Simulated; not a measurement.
# What HF and r²SCAN cost for CH3FSZn

CH3FSZn (SMILES C=[S+][ZnH-][F]) has 7 atoms, and is taken here as neutral and with spin multiplicity 1. A run at the r²SCAN-D4/def2-SVP level (92 basis functions) needed 3.9 s, on 2 threads of an AMD EPYC (Zen 3).

Neighbour distances include: Zn–S 2.63 Å, Zn–F 1.69 Å, C–S 1.61 Å, Zn–H 1.46 Å. Single points, computed with an electronic-structure code. Each run used 2 threads of an AMD EPYC (Zen 3).
- r²SCAN-D4 (def2-SVP, 92 functions; no search from other starts): 3.9 s; energy −2316.71626 hartree
- HF (STO-3G, 40 functions): 3.6 s; energy −2287.47823 hartree

No ratio is drawn from the two times, since the runs differ in settings.

The r²SCAN-D4/def2-SVP run was launched with `dft run input.yaml --threads 2 --pin off --max-ram 4350MiB --events-out events.jsonl --progress --plain --runs-dir runs`.

Each time is the wall time of a single run on a host shared with other jobs, which makes it rough. The times of the program are those of a development build of December 2026. Unless noted, its times include a search for a lower state from other starts. The results hold for the settings shown, and need not be converged.
